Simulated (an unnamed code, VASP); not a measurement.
# The cost of calculations on RbBH4

The system is a crystal of composition RbBH4. A relaxation of cell and atoms at the r²SCAN+rVV10 level (6 atoms, 6×6×8 k mesh) needed 22 min in VASP, with 1 MPI rank on an Intel Xeon.

Starting cell: 6 atoms, space group Cmmm, edges of 4.671, 4.671 and 3.074 Å, angles of 90°, 90° and 91.6°, 11.17 Å³ per atom. Relaxation of cell and atoms, run with VASP 6.6.1. Settings: plane waves to 550 eV with PAW (B, H, Rb_sv); a 6×6×8 k mesh; no spin polarisation. r²SCAN+rVV10 took 22 min with 1 MPI rank on an Intel Xeon. Result: relaxed volume 11.45 Å³/atom, no gap.

The time of r²SCAN+rVV10 includes a first relaxation with PBE, which took 3.3 min.

Starting cell: 6 atoms, space group Cmmm, edges of 4.973, 4.973 and 3.332 Å, angles of 90°, 90° and 91.4°, 13.73 Å³ per atom. Relaxation of cell and atoms, computed with the unnamed code. Settings: plane waves to 420 eV with PAW; a 4×4×6 k mesh; no spin polarisation; PBEsol. Result: relaxed volume 11.17 Å³/atom, no gap.

Each step of the r²SCAN+rVV10 run was launched with `mpirun -np 1 vasp_std > vasp.out`.

Times are wall-clock times, each measured once on a host shared with other jobs, which makes it rough. The unnamed code was a development build of December 2026. Results belong to these settings; their convergence is not shown here.
